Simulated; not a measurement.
# What HF and r²SCAN cost for C2H8AlGa

C2H8AlGa (SMILES C[CH2][Ga+][AlH3-]) has 12 atoms, and is taken here as neutral and with spin multiplicity 1. A run at the r²SCAN-D4/def2-SVP level (118 basis functions) finished in 2.2 s, on 2 threads of an Intel Xeon Platinum 8375C (Ice Lake).

Neighbour distances include: Ga–Al 2.69 Å, Ga–C 2.14 Å, C–C 1.54 Å, Al–H 1.58 Å. Single points, run with an electronic-structure code. Each run used 2 threads of an Intel Xeon Platinum 8375C (Ice Lake).

| Method | Basis | Energy (hartree) | HOMO–LUMO gap (eV) | Wall time | Notes |
| --- | --- | --- | --- | --- | --- |
| r²SCAN-D4 | def2-SVP (118 functions) | −2247.79313 | 3.33 | 2.2 s | no search from other starts |
| HF | STO-3G (45 functions) | −2219.26835 | – | 2.8 s |  |

No ratio is drawn from the two times, since the runs differ in settings.

The r²SCAN-D4/def2-SVP run was launched with `dft run input.yaml --threads 2 --pin off --max-ram 4350MiB --events-out events.jsonl --progress --plain --runs-dir runs`.

Each time is the wall time of a single run on a host shared with other jobs, which makes it rough. The times of the program are those of a development build of December 2026. Unless noted, its times include a search for a lower state from other starts. The results hold for the settings shown, and need not be converged.
